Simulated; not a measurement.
# TlGaO2: results and run times by method

The system is a crystal of composition TlGaO2. A run at the HSE06 level (4 atoms, 4×4×2 k mesh) needed 14 s, on 4 threads of an Arm Neoverse N1. Every run below took under a minute.

Cell: 4 atoms, space group P4/mmm, edges of 3.419, 3.419 and 4.859 Å, angles of 90°, 14.20 Å³ per atom. Single points, run with an electronic-structure code. Settings: no spin polarisation.
- PBE (plane waves to 420 eV with PAW; 6×6×4 mesh; also fields on a grid and optical spectra): 23 s on 4 threads of an Arm Neoverse V2; no gap
- r²SCAN (plane waves to 500 eV with PAW; 6×6×4 mesh; also optical spectra): 30 s on 4 threads of an Arm Neoverse V2; no gap
- HSE06 (plane waves to 420 eV with PAW; 4×4×2 mesh; also forces and stress): 14 s on 4 threads of an Arm Neoverse N1; no gap, pressure −0.6 GPa

No ratio to PBE is drawn for r²SCAN or HSE06, since the runs differ in hardware or settings.

The HSE06 run was launched with `dft run input.yaml --threads 4 --pin off --max-ram 3686MiB --backend cpu --events-out ev --progress --plain --runs-dir out`.

Each time is the wall time of a single run on a shared host, where other jobs can slow it. The times of the program are those of a development build of December 2026. The 4×4×2 mesh is coarse, and a denser one would cost more. The results hold for the settings shown, and need not be converged.
